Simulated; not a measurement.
# C5H9AlN2 at 3 levels of theory: results, times and hardware

C5H9AlN2 (SMILES [NH3+][AlH2-][c]1ccncc1) has 17 atoms, and is taken here as neutral and with spin multiplicity 1. A run at the CCSD(T)/def2-SVP level (161 basis functions) needed 59 s, on 4 threads of an Arm Neoverse V1. Every run below took under five minutes.

Neighbour distances include: Al–N 2.09 Å, Al–C 2.00 Å, C–N 1.34 Å, C–C 1.40 to 1.41 Å. Single points, computed with an electronic-structure code. Each one ran with 4 threads of an Arm Neoverse V1.

| Method | Basis | Energy (hartree) | Correlation energy (hartree) | Wall time | Notes |
| --- | --- | --- | --- | --- | --- |
| MP2 | def2-TZVPP (385 functions) | −546.83897 | −1.29944 | 17 s | 12 frozen orbitals |
| CCSD(T) | def2-SVP (161 functions) | −546.28337 | −1.16536 | 59 s | 12 frozen orbitals |

No cost ratio is given, since the runs differ in settings.

Another geometry was used too. Neighbour distances include: Al–N 2.07 Å, Al–C 2.01 Å, C–N 1.32 Å, C–C 1.38 to 1.40 Å. Single point, run with an electronic-structure code. Settings: def2-SVP (161 functions); no search from other starts. r²SCAN-D4 took 3.0 s on 4 threads of an Arm Neoverse V1. Result: energy −547.39433 hartree.

The CCSD(T)/def2-SVP run was launched with `dft run input.yaml --threads 4 --pin off --max-ram 7830MiB --events-out events.jsonl --progress --plain --runs-dir runs`.

Each time is the wall time of a single run on a host shared with other jobs, which makes it rough. The program was a development build of December 2026, and later builds may differ in speed. Unless noted, its times include a search for a lower state from other starts. The results hold for the settings shown, and need not be converged.
